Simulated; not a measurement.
# C13H17LaN2: results and run times by method

C13H17LaN2 has 33 atoms, and is taken here as neutral and with spin multiplicity 3, which need not be its ground state. A run at the PBE0-D4/def2-TZVP level (607 basis functions) needed 9.5 s, on one NVIDIA H100 GPU and 2 threads of an AMD EPYC 7R13 (Zen 3). Every run below took under a minute.

Neighbour distances include: La–N 2.52 Å, La–C 2.84 to 2.89 Å, C–N 1.33 to 1.44 Å, C–C 1.42 Å. Single points, run with an electronic-structure code. Settings: def2-TZVP (607 functions); unrestricted; no search from other starts; density fitting; core potential. Each run used one NVIDIA H100 GPU and 2 threads of an AMD EPYC 7R13 (Zen 3).
- PBE-D4 (started from an earlier run): 8.5 s; energy −646.17495 hartree
- r²SCAN-D4 (started from an earlier run): 25 s; energy −646.58862 hartree
- PBE0-D4: 9.5 s; energy −646.20029 hartree

No ratio to PBE-D4 is drawn for r²SCAN-D4 or PBE0-D4, because of different settings or a start from an earlier run.

The PBE0-D4 run was launched with `dft run in.yaml --threads 2 --pin off --events-out ev --progress --plain --max-ram 22528MiB --backend cuda --devices 0, --max-vram 18GiB`.

Times are wall-clock times, each measured once on a host shared with other jobs, which makes it rough. Other jobs may have used the GPU too. The program was a development build of December 2026, and later builds may differ in speed. Results belong to these settings; their convergence is not shown here.
